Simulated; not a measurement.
# How long does r²SCAN take for C3H6KNa?

C3H6KNa has 11 atoms, and is taken here as neutral and with spin multiplicity 1. A run at the r²SCAN-D4/def2-SVP level (111 basis functions) needed 3.3 s, on 2 threads of an Arm Neoverse V1.

Neighbour distances include: K–Na 3.35 Å, K–C 2.82 to 2.86 Å, Na–C 2.35 Å, C–C 1.33 to 1.52 Å. Single points, computed with an electronic-structure code. Each run used 2 threads of an Arm Neoverse V1.
- r²SCAN-D4 (def2-SVP, 111 functions; no search from other starts): 3.3 s; energy −879.66442 hartree
- HF (STO-3G, 43 functions): 0.24 s; energy −868.48945 hartree

No ratio is drawn from the two times, since the runs differ in settings.

The r²SCAN-D4/def2-SVP run was launched with `dft run input.yaml --threads 2 --pin off --max-ram 4350MiB --events-out events.jsonl --progress --plain --runs-dir runs`.

Each time is the wall time of a single run on a shared host, where other jobs can slow it. The times of the program are those of a development build of December 2026. Unless noted, its times include a search for a lower state from other starts. Results belong to these settings; their convergence is not shown here.
